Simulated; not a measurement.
# The cost of calculations on C2H5NO

C2H5NO (SMILES CC(=N)O) has 9 atoms, and is taken here as neutral and with spin multiplicity 1. A run at the CCSD(T)/def2-TZVPP level (194 basis functions) finished in 68 s, on 2 threads of an Arm Neoverse V1.

Neighbour distances include: C–O 1.35 Å, C–N 1.26 Å, C–C 1.49 Å, O–H 0.97 Å. Single points, computed with an electronic-structure code. Each run used 2 threads of an Arm Neoverse V1.

| Method | Basis | Energy (hartree) | Correlation energy (hartree) | HOMO–LUMO gap (eV) | Dipole (D) | Wall time | Notes |
| --- | --- | --- | --- | --- | --- | --- | --- |
| LDA | def2-TZVPP (194 functions) | −207.56867 | – | 5.87 | – | 1.1 s |  |
| BLYP-D4 | def2-TZVPP (194 functions) | −209.23353 | – | 5.99 | – | 1.9 s |  |
| B97M-V | def2-TZVPP (194 functions) | −209.25671 | – | 6.82 | – | 9.0 s |  |
| r²SCAN-D4 | def2-TZVPP (194 functions) | −209.17362 | – | 6.58 | 1.55 | 4.6 s | also forces |
| HSE06-D4 | def2-TZVPP (194 functions) | −209.04121 | – | 7.83 | – | 2.7 s |  |
| LC-ωPBE | def2-TZVPP (194 functions) | −209.15804 | – | 13.82 | – | 2.3 s |  |
| PBE0-D4 | def2-TZVPP (194 functions) | −209.05230 | – | 8.63 | – | 2.6 s |  |
| B2PLYP | def2-TZVPP (194 functions) | −209.12406 | – | – | – | 4.5 s | 4 frozen orbitals |
| MP2 | def2-QZVPP (378 functions) | −208.89007 | −0.83087 | – | – | 18 s | 4 frozen orbitals |
| RPA@PBE | def2-TZVPP (194 functions) | −209.23687 | −1.23097 | – | – | 4.6 s | 4 frozen orbitals |
| CCSD(T) | def2-TZVPP (194 functions) | −208.88067 | −0.83126 | – | – | 68 s | 4 frozen orbitals |

At the same numerical settings on the same kind of machine, B2PLYP/def2-TZVPP took about 3.9 times as long as LDA/def2-TZVPP, RPA@PBE/def2-TZVPP about 4.0 times and CCSD(T)/def2-TZVPP about 59 times. No ratio to LDA/def2-TZVPP is drawn for r²SCAN-D4/def2-TZVPP or MP2/def2-QZVPP, since the runs differ in settings.

The CCSD(T)/def2-TZVPP run was launched with `dft run in.yaml --threads 2 --pin off --events-out ev --progress --plain --max-ram 4352MiB`.

Each time is the wall time of a single run on a host shared with other jobs, which makes it rough. The times of the program are those of a development build of December 2026. Unless noted, its times include a search for a lower state from other starts. Results belong to these settings; their convergence is not shown here.
